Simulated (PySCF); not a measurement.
# The cost of calculations on C8H6N

C8H6N (SMILES C#Cc1cc(C=C)c[n-]1) has 15 atoms, and is taken here with a charge of −1 and with spin multiplicity 1. An NMR calculation at the PBE0/pcSseg-1 level (183 basis functions) needed 26 s in PySCF, on 1 thread of an Arm Neoverse V2. Every run below took under a minute.

Neighbour distances: C–N 1.33 to 1.37 Å, C–C 1.21 to 1.43 Å, C–H 1.05 to 1.09 Å. NMR calculations, run with PySCF 2.14.0 (with in-house routines). Settings: density fitting. Each one ran with 1 thread of an Arm Neoverse V2.

| Method | Basis | Mean C shielding (ppm) | Mean H shielding (ppm) | HOMO–LUMO gap (eV) | Wall time | Notes |
| --- | --- | --- | --- | --- | --- | --- |
| PBE | pcseg-1 (156 functions) | 82.8 | 26.68 | 3.14 | 24 s |  |
| PBE0 | pcSseg-1 (183 functions) | 73.5 | 26.55 | 4.80 | 26 s | also field gradients and a triplet excitation |

No ratio is drawn from the two times, since the runs differ in settings.

Times are wall-clock times, each measured once on a shared host, where other jobs can slow it. Results belong to these settings; their convergence is not shown here.
